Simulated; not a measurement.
C10H12N2Ru at 7 levels of theory: results, times and hardware

C10H12N2Ru has 25 atoms, and is taken here as neutral and with spin multiplicity 3, which need not be its ground state. A run at the MP2/def2-SVP level (259 basis functions) finished in 33 s, on 4 threads of an Arm Neoverse V2, building on an earlier run.

Neighbour distances include: Ru–C 2.13 to 2.59 Å, C–N 1.38 Å, C–C 1.41 to 1.46 Å, N–H 1.02 Å. Single points, computed with an electronic-structure code. Settings: unrestricted; no search from other starts. Each run used 4 threads of an Arm Neoverse V2.

Method      Basis                     Energy (hartree)  Correlation energy (hartree)  Wall time  Notes
LDA         def2-SVP (259 functions)  −587.72069        –                             6.5 s      core potential; started from an earlier run
PBE-D4      def2-SVP (259 functions)  −591.73583        –                             13 s       core potential; started from an earlier run
r²SCAN-D4   def2-SVP (259 functions)  −592.06121        –                             31 s       core potential; started from an earlier run
HF          STO-3G (99 functions)     −4886.18790       –                             6.0 s
PBE0-D4     def2-SVP (259 functions)  −591.73015        –                             33 s       core potential; started from an earlier run
r²SCAN0-D4  def2-SVP (259 functions)  −591.94517        –                             63 s       core potential; started from an earlier run
MP2         def2-SVP (259 functions)  −590.31991        −2.10547                      33 s       12 frozen orbitals; core potential; started from an earlier run

No ratio to PBE-D4/def2-SVP is drawn for the higher levels, because of a start from an earlier run.

The MP2/def2-SVP run was launched with:
    dft run in.yaml --threads 4 --pin off --events-out ev --progress --plain --max-ram 6963MiB

Each time is the wall time of a single run on a host shared with other jobs, which makes it rough. The program was a development build of December 2026, and later builds may differ in speed. The results hold for the settings shown, and need not be converged.
